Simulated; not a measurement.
# The cost of calculations on C2H5ClO2Si

C2H5ClO2Si (SMILES ClC1CO[SiH2]O1) has 11 atoms, and is taken here as neutral and with spin multiplicity 1. A run at the CCSD(T)/def2-TZVPP level (278 basis functions) finished in 5.2 min, on 4 threads of an Arm Neoverse V2.

Neighbour distances include: C–Cl 1.78 Å, Si–O 1.65 to 1.66 Å, C–O 1.39 to 1.42 Å, C–C 1.54 Å. Single points, computed with an electronic-structure code. Hardware for each run: 4 threads of an Arm Neoverse V2.

| Method | Basis | Energy (hartree) | Correlation energy (hartree) | HOMO–LUMO gap (eV) | Dipole (D) | Wall time | Notes |
| --- | --- | --- | --- | --- | --- | --- | --- |
| LDA | def2-TZVPP (278 functions) | −975.10828 | – | 5.77 | – | 1.6 s |  |
| BLYP-D4 | def2-TZVPP (278 functions) | −979.49783 | – | 5.92 | – | 2.7 s |  |
| B97M-V | def2-TZVPP (278 functions) | −979.30955 | – | 6.56 | – | 13 s |  |
| r²SCAN-D4 | def2-TZVPP (278 functions) | −979.37471 | – | 6.60 | 1.39 | 7.0 s | also forces |
| HSE06-D4 | def2-TZVPP (278 functions) | −979.00314 | – | 7.52 | – | 4.5 s |  |
| LC-ωPBE | def2-TZVPP (278 functions) | −979.19328 | – | 13.36 | – | 3.4 s |  |
| PBE0-D4 | def2-TZVPP (278 functions) | −979.02906 | – | 8.30 | – | 4.3 s |  |
| PBE-QIDH | def2-TZVPP (278 functions) | −978.82411 | – | – | – | 7.5 s | 14 frozen orbitals |
| MP2 | def2-QZVPP (518 functions) | −978.22147 | −1.19003 | – | – | 32 s | 14 frozen orbitals |
| RPA@PBE | def2-TZVPP (278 functions) | −978.69177 | −1.76998 | – | – | 7.5 s | 14 frozen orbitals |
| CCSD(T) | def2-TZVPP (278 functions) | −978.18973 | −1.19125 | – | – | 5.2 min | 14 frozen orbitals |

At the same numerical settings on the same kind of machine, PBE-QIDH/def2-TZVPP took about 4.8 times as long as LDA/def2-TZVPP, RPA@PBE/def2-TZVPP about 4.8 times and CCSD(T)/def2-TZVPP about 200 times. No ratio to LDA/def2-TZVPP is drawn for r²SCAN-D4/def2-TZVPP or MP2/def2-QZVPP, since the runs differ in settings.

The CCSD(T)/def2-TZVPP run was launched with `dft run in.yaml --threads 4 --pin off --events-out ev --progress --plain --max-ram 10444MiB`.

Times are wall-clock times, each measured once on a host shared with other jobs, which makes it rough. The program was a development build of December 2026, and later builds may differ in speed. Unless noted, its times include a search for a lower state from other starts. Results belong to these settings; their convergence is not shown here.
